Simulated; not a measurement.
# How long does r²SCAN take for CuBSiF2?

CuBSiF2 (SMILES F[Si][B](F)[Cu]) has 5 atoms, and is taken here as neutral and with spin multiplicity 3, which need not be its ground state. A run at the r²SCAN-D4/def2-SVP level (91 basis functions) needed 3.6 s, on 1 thread of an Intel Xeon 6975P-C (Granite Rapids).

Neighbour distances: Cu–B 2.01 Å, Si–F 1.66 Å, B–Si 1.93 Å, B–F 1.39 Å. Single points, run with an electronic-structure code. Settings: unrestricted. Each run used 1 thread of an Intel Xeon 6975P-C (Granite Rapids).

| Method | Basis | Energy (hartree) | Wall time | Notes |
| --- | --- | --- | --- | --- |
| r²SCAN-D4 | def2-SVP (91 functions) | −2153.89577 | 3.6 s | no search from other starts |
| HF | STO-3G (42 functions) | −2126.49133 | 18 s |  |

No cost ratio is given, since the runs differ in settings. ⟨S²⟩ of the unrestricted determinant reaches 3.88, against 2.00 for a pure spin state.

The r²SCAN-D4/def2-SVP run was launched with `dft run input.yaml --threads 1 --pin off --max-ram 2610MiB --events-out events.jsonl --progress --plain --runs-dir runs`.

Each time is the wall time of a single run on a host shared with other jobs, which makes it rough. The program was a development build of December 2026, and later builds may differ in speed. Unless noted, its times include a search for a lower state from other starts. The results hold for the settings shown, and need not be converged.
